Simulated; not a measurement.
# What PBE and CCSD(T) cost for PdS3

PdS3 has 4 atoms, and is taken here with a charge of −1 and with spin multiplicity 2. A run at the CCSD(T)/def2-SVPD level (115 basis functions) took 61 s, on 4 threads of an Arm Neoverse V1, building on an earlier run. Every run below took under five minutes.

Neighbour distances: Pd–S 2.18 to 2.36 Å, S–S 2.05 Å. Single points, computed with an electronic-structure code. Settings: unrestricted; no search from other starts. Hardware for each run: 4 threads of an Arm Neoverse V1.

| Method | Basis | Energy (hartree) | Correlation energy (hartree) | Wall time | Notes |
| --- | --- | --- | --- | --- | --- |
| PBE-D4 | def2-TZVPD (178 functions) | −1322.19666 | – | 6.0 s | core potential; started from an earlier run |
| r²SCAN-D4 | def2-TZVPD (178 functions) | −1322.63442 | – | 29 s | core potential; started from an earlier run; also forces |
| HF | STO-3G (54 functions) | −6068.88593 | – | 1.2 s |  |
| LC-ωPBE | def2-TZVPD (178 functions) | −1322.29822 | – | 16 s | core potential; started from an earlier run |
| PBE0-D4 | def2-TZVPD (178 functions) | −1322.23045 | – | 18 s | core potential; started from an earlier run |
| r²SCAN0-D4 | def2-TZVPD (178 functions) | −1322.55119 | – | 35 s | core potential; started from an earlier run |
| PBE-QIDH | def2-TZVPD (178 functions) | −1321.82674 | – | 16 s | 15 frozen orbitals; core potential; started from an earlier run |
| MP2 | def2-TZVPD (178 functions) | −1320.75336 | −1.00934 | 7.5 s | 15 frozen orbitals; core potential; started from an earlier run |
| RPA@PBE | def2-TZVPD (178 functions) | −1321.21179 | −1.58758 | 9.0 s | 15 frozen orbitals; core potential; started from an earlier run |
| CCSD(T) | def2-SVPD (115 functions) | −1320.16940 | −0.85915 | 61 s | 15 frozen orbitals; core potential; started from an earlier run |

No ratio to PBE-D4/def2-TZVPD is drawn for the higher levels, because of different settings or a start from an earlier run. The highest filled level lies above zero in at least one run, where the extra charge is then held only by the finite basis. ⟨S²⟩ of the unrestricted determinant reaches 1.67, against 0.75 for a pure spin state. The T1 diagnostic reaches 0.057, so coupled cluster is less dependable here than usual.

The CCSD(T)/def2-SVPD run was launched with `dft run in.yaml --threads 4 --pin off --events-out ev --progress --plain --max-ram 3916MiB`.

Times are wall-clock times, each measured once on a host shared with other jobs, which makes it rough. The times of the program are those of a development build of December 2026. Results belong to these settings; their convergence is not shown here.
